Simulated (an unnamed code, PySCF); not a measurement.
# C5H4BrN: results and run times by method

C5H4BrN (SMILES Brc1cccnc1) has 11 atoms, and is taken here as neutral and with spin multiplicity 1. A run at the CCSD(T)/def2-SVP level (136 basis functions) finished in 1.7 min in the unnamed code, on 2 threads of an AMD EPYC (Zen 3).

Neighbour distances: C–Br 1.90 Å, C–N 1.33 to 1.34 Å, C–C 1.40 Å, C–H 1.09 to 1.10 Å. Single points, run with the unnamed code. Each one ran with 2 threads of an AMD EPYC (Zen 3).

| Method | Basis | Energy (hartree) | Correlation energy (hartree) | Wall time | Notes |
| --- | --- | --- | --- | --- | --- |
| MP2 | def2-TZVPP (290 functions) | −2819.86576 | −1.25454 | 57 s | 15 frozen orbitals |
| CCSD(T) | def2-SVP (136 functions) | −2819.12929 | −1.10670 | 1.7 min | 15 frozen orbitals |

No cost ratio is given, since the runs differ in settings.

Another geometry was used too. Neighbour distances: C–Br 1.90 Å, C–N 1.32 Å, C–C 1.39 Å, C–H 1.08 Å. TDDFT calculation with polarisability, run with PySCF 2.14.0 (with in-house routines). Settings: def2-SVPD (193 functions); density fitting; PBE0 (4 singlets; Tamm–Dancoff). Result: lowest singlet excitation 4.87 eV, HOMO–LUMO gap 6.27 eV.

Neighbour distances: C–Br 1.90 Å, C–N 1.32 Å, C–C 1.39 Å, C–H 1.08 Å. Single point, computed with the unnamed code. Settings: def2-SVP (136 functions); no search from other starts. r²SCAN-D4 took 6.3 s on 2 threads of an AMD EPYC (Zen 3). Result: energy −2821.19527 hartree, HOMO–LUMO gap 4.49 eV.

The CCSD(T)/def2-SVP run was launched with `dft run input.yaml --threads 2 --pin off --max-ram 5220MiB --events-out events.jsonl --progress --plain --runs-dir runs`.

Times are wall-clock times, each measured once on a shared host, where other jobs can slow it. The times of the unnamed code are those of a development build of December 2026. Unless noted, its times include a search for a lower state from other starts. Results belong to these settings; their convergence is not shown here.
